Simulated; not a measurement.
# IrF5: results and run times by method

IrF5 (SMILES [F][Ir]([F])([F])([F])[F]) has 6 atoms, and is taken here as neutral and with spin multiplicity 1. A geometry optimisation at the B3LYP-D4/def2-TZVPP level (211 basis functions) took 95 s, on 4 threads of an Intel Xeon at 2.5 GHz (Skylake/Cascade Lake). Every run below took under five minutes.

Neighbour distances at the start: Ir–F 1.88 to 1.90 Å. Geometry optimisations, run with an electronic-structure code. Settings: core potential.

| Method | Basis | Energy (hartree) | Dipole (D) | Wall time | Hardware |
| --- | --- | --- | --- | --- | --- |
| PBE-D4 | def2-SVP (102 functions) | −602.70592 | 2.12 | 63 s | 4 threads, Intel Xeon at 2.5 GHz (Skylake/Cascade Lake) |
| r²SCAN-D4 | def2-TZVPP (211 functions) | −603.60293 | 2.30 | 82 s | 4 threads, Intel Xeon at 2.5 GHz (Skylake/Cascade Lake) |
| HF | def2-SVP (102 functions) | −600.05188 | 3.03 | 1.8 min | 4 threads, Intel Xeon at 2.5 GHz (Skylake/Cascade Lake) |
| B3LYP-D4 | def2-TZVPP (211 functions) | −603.76984 | 2.34 | 95 s | 4 threads, Intel Xeon at 2.5 GHz (Skylake/Cascade Lake) |
| PBE0-D4 | def2-TZVPP (211 functions) | −603.24078 | 2.36 | 24 s | 4 threads, Intel Xeon Platinum 8375C (Ice Lake) |

No ratio to PBE-D4/def2-SVP is drawn for r²SCAN-D4/def2-TZVPP, B3LYP-D4/def2-TZVPP or PBE0-D4/def2-TZVPP, since the runs differ in hardware or settings.

The B3LYP-D4/def2-TZVPP run was launched with `dft run input.yaml --threads 4 --pin off --max-ram 10240MiB --backend cpu --events-out ev --progress --plain --runs-dir out`.

Times are wall-clock times, each measured once on a shared host, where other jobs can slow it. The times of the program are those of a development build of December 2026. Unless noted, its times include a search for a lower state from other starts. The results hold for the settings shown, and need not be converged.
